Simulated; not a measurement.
# The cost of calculations on GeSi6

GeSi6 has 7 atoms, and is taken here as neutral and with spin multiplicity 1. A run at the CCSD(T)/def2-SVP level (140 basis functions) finished in 12 s, on 4 threads of an Arm Neoverse V1, building on an earlier run. Every run below took under a minute.

Neighbour distances: Ge–Si 2.59 to 2.61 Å, Si–Si 2.44 to 2.52 Å. Single points, computed with an electronic-structure code. Settings: no search from other starts. Each one ran with 4 threads of an Arm Neoverse V1.

| Method | Basis | Energy (hartree) | Correlation energy (hartree) | HOMO–LUMO gap (eV) | Wall time | Notes |
| --- | --- | --- | --- | --- | --- | --- |
| PBE-D4 | def2-TZVP (270 functions) | −3812.89209 | – | 2.02 | 4.9 s | started from an earlier run |
| r²SCAN-D4 | def2-TZVP (270 functions) | −3813.87313 | – | 2.19 | 12 s | started from an earlier run |
| HF | STO-3G (72 functions) | −3765.21444 | – | 9.00 | 0.45 s |  |
| CAM-B3LYP-D4 | def2-TZVP (270 functions) | −3814.11808 | – | 5.36 | 12 s | started from an earlier run |
| PBE0-D4 | def2-TZVP (270 functions) | −3813.07245 | – | 3.45 | 12 s | started from an earlier run |
| MP2 | def2-TZVP (270 functions) | −3809.88715 | −0.98090 | – | 9.0 s | 39 frozen orbitals; started from an earlier run |
| RPA@PBE | def2-TZVP (270 functions) | −3810.29030 | −1.47325 | – | 10 s | 39 frozen orbitals; started from an earlier run |
| CCSD(T) | def2-SVP (140 functions) | −3808.90647 | −0.87418 | – | 12 s | 39 frozen orbitals; started from an earlier run |

No ratio to PBE-D4/def2-TZVP is drawn for the higher levels, because of different settings or a start from an earlier run.

The CCSD(T)/def2-SVP run was launched with `dft run in.yaml --threads 4 --pin off --events-out ev --progress --plain --max-ram 4787MiB`.

Times are wall-clock times, each measured once on a shared host, where other jobs can slow it. The program was a development build of December 2026, and later builds may differ in speed. The results hold for the settings shown, and need not be converged.
